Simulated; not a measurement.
# BaCu13 at 3 levels of theory: results, times and hardware

The system is a periodic cell of composition BaCu13. A relaxation of cell and atoms at the r²SCAN level (28 atoms, 6×6×6 k mesh) took 6.1 min, on 8 threads of an Arm Neoverse V1. Every run below took under ten minutes.

Starting cell: 28 atoms, space group Fm-3c, edges of 8.314 Å, angles of 60°, 14.52 Å³ per atom. Relaxations of cell and atoms, computed with an electronic-structure code. Settings: a 6×6×6 k mesh; no spin polarisation. Each run used 8 threads of an Arm Neoverse V1.
- PBE-D3(BJ) (plane waves to 420 eV with PAW): 2.8 min; relaxed volume 13.71 Å³/atom, no gap
- PBEsol (plane waves to 420 eV with PAW): 2.8 min; relaxed volume 13.68 Å³/atom, no gap
- r²SCAN (plane waves to 500 eV with PAW): 6.1 min; relaxed volume 13.95 Å³/atom, no gap

No ratio to PBE-D3(BJ) is drawn for r²SCAN, since the runs differ in settings.

The r²SCAN run was launched with `dft run input.yaml --threads 8 --pin off --max-ram 22528MiB --backend cpu --events-out ev --progress --plain --runs-dir out`.

Each time is the wall time of a single run on a shared host, where other jobs can slow it. The program was a development build of December 2026, and later builds may differ in speed. The results hold for the settings shown, and need not be converged.
